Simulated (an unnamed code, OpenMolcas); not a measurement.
# What r²SCAN cost for C3H8O

C3H8O has 12 atoms, and is taken here with a charge of −1 and with spin multiplicity 2. A run at the r²SCAN+rVV10/pcseg-1 level (96 basis functions) finished in 49 s in the unnamed code, on 1 thread of an Arm Neoverse V1.

Neighbour distances: C–O 1.41 Å, C–C 1.52 Å, O–H 0.96 Å, C–H 1.09 to 1.10 Å. Single point, run with the unnamed code. Settings: pcseg-1 (96 functions); restricted open-shell; scalar-relativistic. r²SCAN+rVV10 took 49 s on 1 thread of an Arm Neoverse V1. Result: energy −194.12455 hartree.

The geometry is the same as above. Single point with forces, computed with OpenMolcas 26.06. Settings: aug-pcseg-1 (164 functions); unrestricted; RICD fitting. HF result: energy −193.04951 hartree.

The highest filled level lies above zero in at least one run, where the extra charge is then held only by the finite basis.

The r²SCAN+rVV10/pcseg-1 run was launched with `dft run input.yaml --threads 1 --pin off --max-ram 2610MiB --events-out events.jsonl --progress --plain --runs-dir runs`.

Times are wall-clock times, each measured once on a shared host, where other jobs can slow it. The times of the unnamed code are those of a development build of December 2026. Unless noted, its times include a search for a lower state from other starts. The results hold for the settings shown, and need not be converged.
